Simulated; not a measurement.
# Timings for K7O3: PBE, B3LYP and more

K7O3 has 10 atoms, and is taken here with a charge of +1 and with spin multiplicity 1. A run at the B3LYP-D4/def2-TZVP level (324 basis functions) finished in 26 s, on 4 threads of an Arm Neoverse V1, building on an earlier run. Every run below took under a minute.

Neighbour distances: K–K 3.52 to 4.88 Å, K–O 2.42 to 2.69 Å, O–O 1.53 Å. Single points, computed with an electronic-structure code. Settings: no search from other starts. Each run used 4 threads of an Arm Neoverse V1.
- PBE-D4 (def2-TZVP, 324 functions; started from an earlier run; also forces): 14 s; energy −4423.46034 hartree, HOMO–LUMO gap 0.08 eV
- r²SCAN-D4 (def2-TZVP, 324 functions; started from an earlier run): 26 s; energy −4424.83258 hartree, HOMO–LUMO gap 0.08 eV
- HF (STO-3G, 106 functions): 1.2 s; energy −4373.05580 hartree, HOMO–LUMO gap 1.71 eV
- B3LYP-D4 (def2-TZVP, 324 functions; started from an earlier run): 26 s; energy −4425.30326 hartree, HOMO–LUMO gap 0.37 eV
- PBE0-D4 (def2-TZVP, 324 functions; started from an earlier run): 34 s; energy −4423.75134 hartree, HOMO–LUMO gap 0.45 eV
- r²SCANh-D4 (def2-TZVP, 324 functions; started from an earlier run): 39 s; energy −4424.81083 hartree, HOMO–LUMO gap 0.23 eV

No ratio to PBE-D4/def2-TZVP is drawn for the higher levels, since the runs differ in settings.

The B3LYP-D4/def2-TZVP run was launched with `dft run in.yaml --threads 4 --pin off --events-out ev --progress --plain --max-ram 4787MiB`.

Each time is the wall time of a single run on a host shared with other jobs, which makes it rough. The times of the program are those of a development build of December 2026. Results belong to these settings; their convergence is not shown here.
